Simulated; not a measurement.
# BGeH5S: results and run times by method

BGeH5S (SMILES B[S][GeH3]) has 8 atoms, and is taken here as neutral and with spin multiplicity 3, which need not be its ground state. A run at the PBE0/def2-TZVPD level (182 basis functions) needed 17 s, on 2 threads of an Intel Xeon 6975P-C (Granite Rapids).

Neighbour distances: Ge–S 2.27 Å, B–S 1.78 Å, Ge–H 1.55 Å, B–H 1.21 to 1.22 Å. Single point, run with an electronic-structure code. Settings: def2-TZVPD (182 functions); unrestricted. PBE0 took 17 s on 2 threads of an Intel Xeon 6975P-C (Granite Rapids). Result: energy −2502.48579 hartree.

Another geometry was used too. Neighbour distances: Ge–S 2.20 Å, B–S 1.80 Å, Ge–H 1.50 to 1.51 Å, B–H 1.17 Å. Single point, computed with an electronic-structure code. Settings: def2-SVP (89 functions); unrestricted; no search from other starts. r²SCAN-D4 took 1.6 s on 2 threads of an Intel Xeon 6975P-C (Granite Rapids). Result: energy −2502.48302 hartree.

The PBE0/def2-TZVPD run was launched with `dft run input.yaml --threads 2 --pin off --max-ram 4350MiB --events-out events.jsonl --progress --plain --runs-dir runs`.

Each time is the wall time of a single run on a host shared with other jobs, which makes it rough. The program was a development build of December 2026, and later builds may differ in speed. Unless noted, its times include a search for a lower state from other starts. Results belong to these settings; their convergence is not shown here.
